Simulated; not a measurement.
What MP2 and CCSD(T) cost for ZnSnSiH4O

ZnSnSiH4O has 8 atoms, and is taken here as neutral and with spin multiplicity 1. A run at the CCSD(T)/def2-SVP level (109 basis functions) finished in 23 s, on 2 threads of an Arm Neoverse V2. Every run below took under a minute.

Neighbour distances include: Zn–Sn 2.56 Å, Sn–Si 2.66 Å, Zn–Si 2.75 Å, Zn–O 1.89 Å. Single points, computed with an electronic-structure code. Settings: core potential. Hardware for each run: 2 threads of an Arm Neoverse V2.

Method   Basis                       Energy (hartree)  Correlation energy (hartree)  Wall time  Notes
MP2      def2-TZVPP (243 functions)  −2358.86510       −1.52353                      10 s       15 frozen orbitals
CCSD(T)  def2-SVP (109 functions)    −2357.68360       −0.79866                      23 s       15 frozen orbitals

No ratio is drawn from the two times, since the runs differ in settings.

The CCSD(T)/def2-SVP run was launched with:
    dft run input.yaml --threads 2 --pin off --max-ram 4350MiB --events-out events.jsonl --progress --plain --runs-dir runs

Each time is the wall time of a single run on a host shared with other jobs, which makes it rough. The program was a development build of December 2026, and later builds may differ in speed. Unless noted, its times include a search for a lower state from other starts. The results hold for the settings shown, and need not be converged.
